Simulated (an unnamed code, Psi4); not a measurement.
# What PBE and CCSD(T) cost for C2H2N2S

C2H2N2S has 7 atoms, and is taken here with a charge of +1 and with spin multiplicity 2. A run at the CCSD(T)/def2-SVP level (84 basis functions) finished in 1.8 min in the unnamed code, on 1 thread of an Arm Neoverse V2. Every run below took under five minutes.

Neighbour distances: C–S 1.71 Å, N–N 1.35 Å, C–N 1.29 Å, C–H 1.08 Å. Single points, run with the unnamed code. Settings: def2-SVP (84 functions); unrestricted. Hardware for each run: 1 thread of an Arm Neoverse V2.

| Method | Energy (hartree) | Correlation energy (hartree) | Wall time | Notes |
| --- | --- | --- | --- | --- |
| PBE | −584.06835 | – | 14 s |  |
| SVWN5 | −581.51953 | – | 7.2 s |  |
| r²SCAN | −584.31017 | – | 37 s |  |
| HF | −582.65542 | – | 21 s |  |
| HSE06 | −584.06927 | – | 17 s |  |
| PBE0 | −584.08537 | – | 16 s |  |
| ωB97M-V | −584.35143 | – | 1.7 min |  |
| PBE-QIDH | −583.88799 | – | 36 s | 9 frozen orbitals |
| MP2 | −583.32642 | −0.67101 | 24 s | 9 frozen orbitals |
| RPA@PBE | −583.69477 | −1.09685 | 25 s | 9 frozen orbitals |
| CCSD(T) | −583.40750 | −0.75208 | 1.8 min | 9 frozen orbitals |

No ratio to PBE is drawn for the higher levels, because of different settings or searches for a lower state. MP2 gives 89 % of the correlation energy of CCSD(T). The T1 diagnostic reaches 0.072, so coupled cluster is less dependable here than usual.

The geometry is the same as above. Single points, run with Psi4 1.11. Settings: def2-SVP (84 functions); unrestricted.

| Method | Energy (hartree) | Correlation energy (hartree) | Notes |
| --- | --- | --- | --- |
| SVWN5 | −581.51953 | – | also forces |
| TPSS | −584.50684 | – | also forces |
| HF | −582.64449 | – |  |
| HSE06 | −584.11885 | – | also forces |
| DSD-PBEP86 | −583.72830 | – | 9 frozen orbitals; density fitting for correlation |
| MP2 | −583.34789 | −0.70339 | 9 frozen orbitals |
| MP3 | −583.35924 | −0.71475 | 9 frozen orbitals |
| CCSD(T) | −583.40940 | −0.76491 | 9 frozen orbitals |

MP2 gives 92 % of the correlation energy of CCSD(T).

The CCSD(T) (unnamed code) run was launched with `dft run molecule.yaml --threads 1 --pin off --max-ram 3480MiB --events-out events.jsonl --progress --plain --runs-dir runs`.

Each time is the wall time of a single run on a host shared with other jobs, which makes it rough. The unnamed code was a development build of December 2026, and later builds may differ in speed. Unless noted, its times include a search for a lower state from other starts. The results hold for the settings shown, and need not be converged.
